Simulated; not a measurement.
# Timings for Si2N: PBE, CCSD(T) and more

Si2N has 3 atoms, and is taken here as neutral and with spin multiplicity 2. A run at the CCSD(T)/def2-QZVPP level (197 basis functions) needed 11 s, on one NVIDIA H100 GPU and 2 threads of an AMD EPYC 7R13 (Zen 3). Every run below took under a minute.

Neighbour distances: Si–N 1.60 to 1.66 Å. Single points, run with an electronic-structure code.

| Method | Basis | Energy (hartree) | Correlation energy (hartree) | Wall time | Hardware | Notes |
| --- | --- | --- | --- | --- | --- | --- |
| PBE | cc-pVDZ (50 functions) | −633.33136 | – | 1.6 s | 1 thread, Intel Xeon 6975P-C (Granite Rapids) | unrestricted |
| r²SCAN | cc-pVDZ (50 functions) | −633.59860 | – | 2.7 s | 1 thread, Intel Xeon 6975P-C (Granite Rapids) | unrestricted |
| HF | cc-pVDZ (50 functions) | −632.27443 | – | 0.69 s | 1 thread, Intel Xeon 6975P-C (Granite Rapids) | unrestricted |
| B3LYP | cc-pVDZ (50 functions) | −633.72285 | – | 1.4 s | 1 thread, Intel Xeon 6975P-C (Granite Rapids) | unrestricted |
| HSE06 | cc-pVDZ (50 functions) | −633.36059 | – | 1.6 s | 1 thread, Intel Xeon 6975P-C (Granite Rapids) | unrestricted |
| PBE0 | cc-pVDZ (50 functions) | −633.37503 | – | 1.5 s | 1 thread, Intel Xeon 6975P-C (Granite Rapids) | unrestricted |
| B2PLYP | cc-pVDZ (50 functions) | −633.38926 | – | 1.8 s | 1 thread, Intel Xeon 6975P-C (Granite Rapids) | 11 frozen orbitals; unrestricted |
| MP2 | STO-3G (23 functions) | −625.00724 | −0.15974 | 0.30 s | 1 thread, Intel Xeon 6975P-C (Granite Rapids) | 11 frozen orbitals; restricted open-shell |
| RPA@PBE | cc-pVDZ (50 functions) | −632.74887 | −0.50605 | 1.9 s | 1 thread, Intel Xeon 6975P-C (Granite Rapids) | 11 frozen orbitals; unrestricted |
| CCSD(T) | cc-pVDZ (50 functions) | −632.61390 | −0.33947 | 2.6 s | 1 thread, Intel Xeon 6975P-C (Granite Rapids) | 11 frozen orbitals; unrestricted |
| CCSD(T) | def2-QZVPP (197 functions) | −632.76764 | −0.43230 | 11 s | 1 × NVIDIA H100 + 2 threads, AMD EPYC 7R13 (Zen 3) | 11 frozen orbitals; unrestricted |
| CCSDT(Q) | cc-pVDZ (50 functions) | −632.61742 | −0.34298 | 23 s | 1 thread, Intel Xeon 6975P-C (Granite Rapids) | 11 frozen orbitals; unrestricted |

No ratio to PBE/cc-pVDZ is drawn for the higher levels, because of different hardware or settings or searches for a lower state. ⟨S²⟩ of the unrestricted determinant reaches 0.93, against 0.75 for a pure spin state. CCSDT(Q)/cc-pVDZ lies 3.52 millihartree below CCSD(T)/cc-pVDZ.

The CCSD(T)/def2-QZVPP run was launched with `dft run in.yaml --threads 2 --pin off --events-out ev --progress --plain --max-ram 15360MiB --backend cuda --devices 0, --max-vram 18GiB`.

Each time is the wall time of a single run on a host shared with other jobs, which makes it rough. Other jobs may have used the GPU too. The times of the program are those of a development build of December 2026. Unless noted, its times include a search for a lower state from other starts. Results belong to these settings; their convergence is not shown here.
